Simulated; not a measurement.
RuH at 11 levels of theory: results, times and hardware

RuH has 2 atoms, and is taken here with a charge of +1 and with spin multiplicity 3, which need not be its ground state. A run at the CCSD(T)/def2-QZVPP level (118 basis functions) took 98 s, on one NVIDIA H100 GPU and 2 threads of an AMD EPYC 7R13 (Zen 3). Every run below took under five minutes.

Neighbour distances: Ru–H 1.59 Å. Single points, run with an electronic-structure code. Settings: core potential.

Method    Basis                       Energy (hartree)  Correlation energy (hartree)  Wall time  Hardware                                            Notes
PBE       def2-SVP (36 functions)     −95.08491         –                             12 s       1 thread, Arm Neoverse V2                           unrestricted
r²SCAN    def2-SVP (36 functions)     −95.10353         –                             25 s       1 thread, Arm Neoverse V2                           unrestricted
HF        def2-SVP (36 functions)     −94.37520         –                             1.3 s      1 thread, Arm Neoverse V2                           unrestricted
B3LYP     def2-SVP (36 functions)     −95.10816         –                             4.6 s      1 thread, Arm Neoverse V2                           unrestricted
PBE0      def2-SVP (36 functions)     −95.06086         –                             3.3 s      1 thread, Arm Neoverse V2                           unrestricted
ωB97M-V   def2-SVP (36 functions)     −94.98609         –                             13 s       1 thread, Arm Neoverse V2                           unrestricted
B2PLYP    def2-SVP (36 functions)     −94.86823         –                             6.0 s      1 thread, Arm Neoverse V2                           4 frozen orbitals; unrestricted
MP2       def2-SVP (36 functions)     −94.63812         −0.28836                      0.18 s     1 thread, Arm Neoverse V2                           no frozen orbitals; restricted open-shell; no search from other starts
RPA@PBE   def2-SVP (36 functions)     −94.60299         −0.25300                      9.0 s      1 thread, Arm Neoverse V2                           4 frozen orbitals; unrestricted
CCSD(T)   def2-SVP (36 functions)     −94.52752         −0.15232                      11 s       1 thread, Arm Neoverse V2                           4 frozen orbitals; unrestricted
CCSD(T)   def2-QZVPP (118 functions)  −94.63122         −0.22678                      98 s       1 × NVIDIA H100 + 2 threads, AMD EPYC 7R13 (Zen 3)  4 frozen orbitals; unrestricted
CCSDT(Q)  def2-SVP (36 functions)     −94.52903         −0.15383                      23 s       1 thread, Arm Neoverse V2                           4 frozen orbitals; unrestricted

No ratio to PBE/def2-SVP is drawn for the higher levels, because of different hardware or settings or searches for a lower state. ⟨S²⟩ of the unrestricted determinant reaches 2.41, against 2.00 for a pure spin state. CCSDT(Q)/def2-SVP lies 1.51 millihartree below CCSD(T)/def2-SVP. The T1 diagnostic reaches 0.070, so coupled cluster is less dependable here than usual.

The CCSD(T)/def2-QZVPP run was launched with:
    dft run in.yaml --threads 2 --pin off --events-out ev --progress --plain --max-ram 16896MiB --backend cuda --devices 0, --max-vram 18GiB

Times are wall-clock times, each measured once on a shared host, where other jobs can slow it. Other jobs may have used the GPU too. The program was a development build of December 2026, and later builds may differ in speed. Unless noted, its times include a search for a lower state from other starts. The results hold for the settings shown, and need not be converged.
